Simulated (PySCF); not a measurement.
How long does PBE0 take for C3H8F3OPSi?

C3H8F3OPSi (SMILES CP(=O)(C[SiH3])C(F)(F)F) has 17 atoms, and is taken here as neutral and with spin multiplicity 1. An NMR calculation at the PBE0/pcSseg-1 level (207 basis functions) finished in 28 s in PySCF, on 1 thread of an Intel Xeon 6975P-C (Granite Rapids). Every run below took under a minute.

Neighbour distances include: P–O 1.49 Å, C–P 1.81 to 1.89 Å, Si–C 1.90 Å, C–F 1.33 to 1.34 Å. NMR calculations, run with PySCF 2.14.0 (with in-house routines). Settings: pcSseg-1 (207 functions); density fitting. Hardware for each run: 1 thread of an Intel Xeon 6975P-C (Granite Rapids).

Method   Mean C shielding (ppm)  Mean H shielding (ppm)  HOMO–LUMO gap (eV)  Wall time  Notes
PBE0     133.2                   28.74                   9.09                28 s       continuum solvent, chloroform
ωB97X-D  133.1                   29.03                   12.48               34 s

No cost ratio is given, since the runs differ in settings.

Times are wall-clock times, each measured once on a shared host, where other jobs can slow it. The results hold for the settings shown, and need not be converged.
